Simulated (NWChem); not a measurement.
The cost of calculations on Zn2NH3OF2

Zn2NH3OF2 has 9 atoms, and is taken here as neutral and with spin multiplicity 1. A run at the MP2/pcseg-1 level (133 basis functions) finished in 62 s in NWChem, on 1 thread of an AMD EPYC 7R13 (Zen 3). Every run below took under five minutes.

Neighbour distances include: Zn–F 1.73 Å, Zn–O 1.77 Å, Zn–N 1.81 Å, O–H 0.96 Å. No bond of normal length joins ZnNH3O and ZnF2, which come within 2.88 Å. Single point, run with NWChem 7.3.0. Settings: 3-21G (96 functions). TPSS-D3(BJ) took 13 s on 1 thread of an AMD EPYC 9R14 (Zen 4). Result: energy −3870.82538 hartree, dipole 2.76 D.

Another geometry was used too. Neighbour distances include: Zn–F 1.73 Å, Zn–O 1.77 Å, Zn–N 1.81 Å, O–H 0.96 Å. No bond of normal length joins ZnNH3O and ZnF2, which come within 3.55 Å. Single point, run with NWChem 7.3.0. Settings: pcseg-1 (133 functions). MP2 (14 frozen orbitals) took 62 s on 1 thread of an AMD EPYC 7R13 (Zen 3). Result: energy −3886.42198 hartree, correlation energy −1.36801 hartree.

The MP2/pcseg-1 run was launched with:
    nwchem f2h3nozn2.nw > f2h3nozn2.out

Each time is the wall time of a single run on a host shared with other jobs, which makes it rough. The results hold for the settings shown, and need not be converged.
